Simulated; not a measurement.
How long does CCSD(T) take for NHSeOF?

NHSeOF (SMILES ON=[Se+]F) has 5 atoms, and is taken here with a charge of +1 and with spin multiplicity 1. A run at the CCSD(T)/def2-TZVPP level (155 basis functions) needed 62 s, on 2 threads of an Arm Neoverse V1. Every run below took under five minutes.

Neighbour distances: Se–F 1.76 Å, N–Se 1.74 Å, N–O 1.27 Å, O–H 0.99 Å. Single points, computed with an electronic-structure code. Each run used 2 threads of an Arm Neoverse V1.

Method   Basis                       Energy (hartree)  Correlation energy (hartree)  HOMO–LUMO gap (eV)  Wall time  Notes
PBE0     def2-TZVPD (183 functions)  −2631.13098       –                             5.08                4.8 s      also forces
CCSD(T)  def2-TZVPP (155 functions)  −2629.83489       −1.00425                      –                   62 s       12 frozen orbitals

No ratio is drawn from the two times, since the runs differ in settings.

Another geometry was used too. Neighbour distances: Se–F 1.81 Å, N–Se 1.61 Å, N–O 1.26 Å, O–H 0.99 Å. Single point, computed with an electronic-structure code. Settings: def2-SVP (79 functions); no search from other starts. r²SCAN-D4 took 1.3 s on 2 threads of an Arm Neoverse V1. Result: energy −2630.94852 hartree.

The CCSD(T)/def2-TZVPP run was launched with:
    dft run input.yaml --threads 2 --pin off --max-ram 4350MiB --events-out events.jsonl --progress --plain --runs-dir runs

Each time is the wall time of a single run on a shared host, where other jobs can slow it. The program was a development build of December 2026, and later builds may differ in speed. Unless noted, its times include a search for a lower state from other starts. Results belong to these settings; their convergence is not shown here.
